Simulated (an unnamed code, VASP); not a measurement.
# Tl6 at 2 levels of theory: results, times and hardware

The system is a slab of composition Tl6. A run at the r²SCAN level (6 atoms, 11×11×1 k mesh) finished in 23 min in VASP, with 1 MPI rank on an Intel Xeon Platinum 8481C (Sapphire Rapids).

Starting cell: 6 atoms, edges of 3.460, 3.460 and 29.831 Å, angles of 90°, 90° and 60°. Relaxation of the atoms, run with the unnamed code. Settings: plane waves to 420 eV with PAW; an 11×11×1 k mesh; no spin polarisation; PBEsol. Result: no gap.

A busy host probably lengthened the run of PBEsol.

Another structure of this composition: 6 atoms, edges of 3.530, 3.530 and 29.950 Å, angles of 90°, 90° and 60°. Single point with forces and stress, computed with VASP 6.6.1. Settings: plane waves to 440 eV with PAW (Tl_d); an 11×11×1 k mesh; no spin polarisation. r²SCAN took 23 min with 1 MPI rank on an Intel Xeon Platinum 8481C (Sapphire Rapids). Result: no gap, largest force 0.038 eV/Å.

The time of r²SCAN includes a first step with PBE, which took 5.1 min.

Each step of the r²SCAN run was launched with `mpirun -np 1 vasp_std > vasp.out`.

Times are wall-clock times, each measured once on a host shared with other jobs, which makes it rough. The unnamed code was a development build of December 2026. The results hold for the settings shown, and need not be converged.
